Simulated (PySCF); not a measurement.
# How long does PBE0 take for C7H10O2?

C7H10O2 (SMILES CC(=O)C12CCCC1O2) has 19 atoms, and is taken here as neutral and with spin multiplicity 1. A run at the PBE0/def2-SVP level (176 basis functions) took 11 s in PySCF, on 1 thread of an Arm Neoverse V2.

Neighbour distances: C–O 1.21 to 1.41 Å, C–C 1.48 to 1.54 Å, C–H 1.08 to 1.09 Å. NMR calculation with field gradients, run with PySCF 2.14.0 (with in-house routines). Settings: pcSseg-1 (203 functions); density fitting; continuum solvent, chloroform. WP04 took 28 s on 1 thread of an Arm Neoverse V2. Result: mean C shielding 106.3 ppm, mean H shielding 29.86 ppm, HOMO–LUMO gap 5.50 eV.

The geometry is the same as above. Single point, computed with PySCF 2.14.0 (with in-house routines). Settings: def2-SVP (176 functions); density fitting; continuum solvent, chloroform. PBE0 took 11 s on 1 thread of an Arm Neoverse V2. Result: energy −422.40029 hartree, HOMO–LUMO gap 6.68 eV, dipole 2.60 D.

Each time is the wall time of a single run on a host shared with other jobs, which makes it rough. Results belong to these settings; their convergence is not shown here.
